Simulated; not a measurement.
# How long does r²SCAN take for Cd5ZnTe6?

The system is a crystal of composition Cd5ZnTe6. A run at the r²SCAN level (12 atoms, 6×6×2 k mesh) needed 7.8 min, on 1 thread of an Intel Xeon 6975P-C (Granite Rapids). Every run below took under ten minutes.

Cell: 12 atoms, space group P-4m2, edges of 4.622, 4.622 and 19.690 Å, angles of 90°, 35.06 Å³ per atom. Single points with forces and stress, run with an electronic-structure code. Settings: no spin polarisation.

| Method | Basis | k mesh | Gap (eV) | Pressure (GPa) | Largest force (eV/Å) | Wall time | Hardware | Notes |
| --- | --- | --- | --- | --- | --- | --- | --- | --- |
| PBE | PAW, 420 eV | 4×4×1 | 0.61 | 0.1 | 0.010 | 8.0 s | 4 threads, Arm Neoverse V1 |  |
| PBEsol | PAW, 420 eV | 6×6×2 | 0.51 | −2.2 | 0.018 | 5.1 min | 1 thread, Intel Xeon 6975P-C (Granite Rapids) | also bands on a path, DOS, populations and fields on a grid |
| r²SCAN | PAW, 500 eV | 6×6×2 | 1.11 | −1.1 | 0.012 | 7.8 min | 1 thread, Intel Xeon 6975P-C (Granite Rapids) | also bands on a path, DOS and populations |

No ratio to PBE is drawn for r²SCAN, since the runs differ in hardware and settings.

The r²SCAN run was launched with `dft run input.yaml --threads 1 --pin off --max-ram 2560MiB --backend cpu --events-out ev --progress --plain --runs-dir out`.

Each time is the wall time of a single run on a host shared with other jobs, which makes it rough. The program was a development build of December 2026, and later builds may differ in speed. Gaps are read on the k mesh, which can miss the band edges. The results hold for the settings shown, and need not be converged.
